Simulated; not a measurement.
# SnSi2H7F: results and run times by method

SnSi2H7F (SMILES F[SiH2][SiH2][SnH3]) has 11 atoms, and is taken here as neutral and with spin multiplicity 1. A run at the CCSD(T)/def2-SVP level (111 basis functions) needed 7.2 s, on 2 threads of an Intel Xeon 6975P-C (Granite Rapids).

Neighbour distances include: Sn–Si 2.59 Å, Si–Si 2.35 Å, Si–F 1.64 Å, Sn–H 1.72 Å. Single points, run with an electronic-structure code. Settings: core potential. Each run used 2 threads of an Intel Xeon 6975P-C (Granite Rapids).

| Method | Basis | Energy (hartree) | Correlation energy (hartree) | HOMO–LUMO gap (eV) | Dipole (D) | Wall time | Notes |
| --- | --- | --- | --- | --- | --- | --- | --- |
| PBE0 | def2-TZVPD (245 functions) | −897.09909 | – | 6.57 | 1.48 | 6.6 s | also forces |
| MP2 | def2-TZVPP (263 functions) | −895.67520 | −0.83694 | – | – | 5.7 s | 15 frozen orbitals |
| CCSD(T) | def2-SVP (111 functions) | −895.06934 | −0.57885 | – | – | 7.2 s | 15 frozen orbitals |

No ratio to PBE0/def2-TZVPD is drawn for MP2/def2-TZVPP or CCSD(T)/def2-SVP, since the runs differ in settings.

Another geometry was used too. Neighbour distances include: Sn–Si 2.53 Å, Si–Si 2.30 Å, Si–F 1.61 Å, Sn–H 1.67 to 1.68 Å. Single point, computed with an electronic-structure code. Settings: def2-SVP (111 functions); no search from other starts; core potential. r²SCAN-D4 took 1.2 s on 2 threads of an Intel Xeon 6975P-C (Granite Rapids). Result: energy −897.06881 hartree, HOMO–LUMO gap 5.85 eV.

The CCSD(T)/def2-SVP run was launched with `dft run input.yaml --threads 2 --pin off --max-ram 4350MiB --events-out events.jsonl --progress --plain --runs-dir runs`.

Times are wall-clock times, each measured once on a host shared with other jobs, which makes it rough. The times of the program are those of a development build of December 2026. Unless noted, its times include a search for a lower state from other starts. The results hold for the settings shown, and need not be converged.
